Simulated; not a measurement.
# Timings for Si3PH8Br: r²SCAN, CCSD(T) and more

Si3PH8Br (SMILES [SiH3]P([SiH3])[SiH2]Br) has 13 atoms, and is taken here as neutral and with spin multiplicity 1. A run at the CCSD(T)/def2-SVP level (144 basis functions) finished in 26 s, on 2 threads of an Intel Xeon at 2.7 GHz. Every run below took under a minute.

Neighbour distances: Si–Br 2.26 Å, Si–P 2.26 to 2.28 Å, Si–H 1.49 Å. Single points, run with an electronic-structure code. Hardware for each run: 2 threads of an Intel Xeon at 2.7 GHz.
- MP2 (def2-TZVPP, 328 functions; 29 frozen orbitals): 19 s; energy −3785.53398 hartree, correlation energy −0.81048 hartree
- CCSD(T) (def2-SVP, 144 functions; 29 frozen orbitals): 26 s; energy −3784.72763 hartree, correlation energy −0.74750 hartree

No ratio is drawn from the two times, since the runs differ in settings.

Another geometry was used too. Neighbour distances: Si–Br 2.20 Å, Si–P 2.21 to 2.23 Å, Si–H 1.46 to 1.47 Å. Single point, run with an electronic-structure code. Settings: def2-SVP (144 functions); no search from other starts. r²SCAN-D4 took 3.3 s on 2 threads of an Intel Xeon at 2.7 GHz. Result: energy −3788.04892 hartree, HOMO–LUMO gap 5.15 eV.

The CCSD(T)/def2-SVP run was launched with `dft run input.yaml --threads 2 --pin off --max-ram 5220MiB --events-out events.jsonl --progress --plain --runs-dir runs`.

Each time is the wall time of a single run on a shared host, where other jobs can slow it. The times of the program are those of a development build of December 2026. Unless noted, its times include a search for a lower state from other starts. Results belong to these settings; their convergence is not shown here.
